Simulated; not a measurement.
# CH6NSb: results and run times by method

CH6NSb (SMILES C[NH][SbH2]) has 9 atoms, and is taken here as neutral and with spin multiplicity 1. A run at the CCSD(T)/def2-TZVP level (148 basis functions) took 49 s, on 1 thread of an Intel Xeon Platinum 8375C (Ice Lake). Every run below took under five minutes.

Neighbour distances at the start include: Sb–N 2.09 Å, C–N 1.40 Å, Sb–H 1.70 to 1.77 Å, N–H 1.05 Å. Geometry optimisations, run with an electronic-structure code. Settings: core potential.

| Method | Basis | Energy (hartree) | Dipole (D) | Wall time | Hardware |
| --- | --- | --- | --- | --- | --- |
| PBE | def2-SVP (84 functions) | −336.47437 | 0.88 | 33 s | 1 thread, Arm Neoverse N1 |
| r²SCAN-D4 | def2-SVPD (120 functions) | −336.65276 | 0.80 | 11 s | 2 threads, AMD EPYC 9R45 (Zen 5) |

No cost ratio is given, since the runs differ in hardware and settings.

Neighbour distances at the start include: Sb–N 2.02 Å, C–N 1.45 Å, Sb–H 1.70 to 1.73 Å, N–H 1.01 Å. Geometry optimisation, computed with an electronic-structure code. Settings: def2-SVP (84 functions); core potential. BHLYP-D4 took 2.2 min on 1 thread of an Intel Xeon at 2.5 GHz (Skylake/Cascade Lake). Result: energy −336.48476 hartree, dipole 0.80 D.

Another geometry was used too. Neighbour distances include: Sb–N 2.08 Å, C–N 1.45 Å, Sb–H 1.74 to 1.76 Å, N–H 1.03 Å. Single point, computed with an electronic-structure code. Settings: def2-TZVP (148 functions); core potential. CCSD(T) (6 frozen orbitals) took 49 s on 1 thread of an Intel Xeon Platinum 8375C (Ice Lake). Result: energy −335.85745 hartree, correlation energy −0.78494 hartree.

The CCSD(T)/def2-TZVP run was launched with `dft run input.yaml --threads 1 --pin off --max-ram 2610MiB --events-out events.jsonl --progress --plain --runs-dir runs`.

Each time is the wall time of a single run on a shared host, where other jobs can slow it. The program was a development build of December 2026, and later builds may differ in speed. Unless noted, its times include a search for a lower state from other starts. The results hold for the settings shown, and need not be converged.
